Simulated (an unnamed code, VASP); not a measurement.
# The cost of calculations on Li2RhAl

The system is a crystal of composition Li2RhAl. A run at the r²SCAN level (4 atoms, 7×7×7 k mesh) finished in 3.6 min in VASP, with 1 MPI rank on an AMD EPYC 7R13 (Zen 3).

Starting cell: 4 atoms, space group F-43m, edges of 4.250 Å, angles of 60°, 13.57 Å³ per atom. Relaxation of cell and atoms, computed with the unnamed code. Settings: plane waves to 420 eV with PAW; a 14×14×14 k mesh; no spin polarisation; PBE. Result: relaxed volume 13.48 Å³/atom, no gap.

Another cell: 4 atoms, space group F-43m, edges of 4.286 Å, angles of 60°, 13.92 Å³ per atom. Single point, computed with VASP 6.6.1. Settings: plane waves to 830 eV with PAW (Al, Li_sv, Rh_pv); a 7×7×7 k mesh; no spin polarisation. r²SCAN took 3.6 min with 1 MPI rank on an AMD EPYC 7R13 (Zen 3). Result: no gap, pressure −4.2 GPa.

The time of r²SCAN includes a first step with PBE, which took 50 s.

Each step of the r²SCAN run was launched with `mpirun -np 1 vasp_std > vasp.out`.

Each time is the wall time of a single run on a shared host, where other jobs can slow it. The unnamed code was a development build of December 2026. Results belong to these settings; their convergence is not shown here.
